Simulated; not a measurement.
# What PBE and CCSD(T) cost for CdO2

CdO2 has 3 atoms, and is taken here with a charge of −1 and with spin multiplicity 2. A run at the CCSD(T)/def2-TZVPPD level (136 basis functions) finished in 41 s, on 4 threads of an Arm Neoverse V2, building on an earlier run.

Neighbour distances: Cd–O 1.94 Å. Single points, computed with an electronic-structure code. Settings: unrestricted; no search from other starts; core potential; started from an earlier run. Hardware for each run: 4 threads of an Arm Neoverse V2.

| Method | Basis | Energy (hartree) | Correlation energy (hartree) | Wall time | Notes |
| --- | --- | --- | --- | --- | --- |
| LDA | def2-TZVPD (120 functions) | −316.87612 | – | 1.5 s |  |
| PBE-D4 | def2-TZVPD (120 functions) | −318.08828 | – | 3.7 s | also forces |
| r²SCAN-D4 | def2-TZVPD (120 functions) | −318.20755 | – | 5.0 s |  |
| HF | def2-TZVPD (120 functions) | −316.54733 | – | 10 s |  |
| PBE0-D4 | def2-TZVPD (120 functions) | −318.03779 | – | 5.5 s |  |
| CCSD(T) | def2-TZVPPD (136 functions) | −317.75482 | −1.20521 | 41 s | 2 frozen orbitals |

No ratio to PBE-D4/def2-TZVPD is drawn for r²SCAN-D4/def2-TZVPD, PBE0-D4/def2-TZVPD or CCSD(T)/def2-TZVPPD, since the runs differ in settings. The highest filled level lies above zero in at least one run, where the extra charge is then held only by the finite basis. ⟨S²⟩ of the unrestricted determinant reaches 1.43, against 0.75 for a pure spin state. The T1 diagnostic reaches 0.077, so coupled cluster is less dependable here than usual.

The CCSD(T)/def2-TZVPPD run was launched with `dft run in.yaml --threads 4 --pin off --events-out ev --progress --plain --max-ram 3916MiB`.

Times are wall-clock times, each measured once on a shared host, where other jobs can slow it. The times of the program are those of a development build of December 2026. Results belong to these settings; their convergence is not shown here.
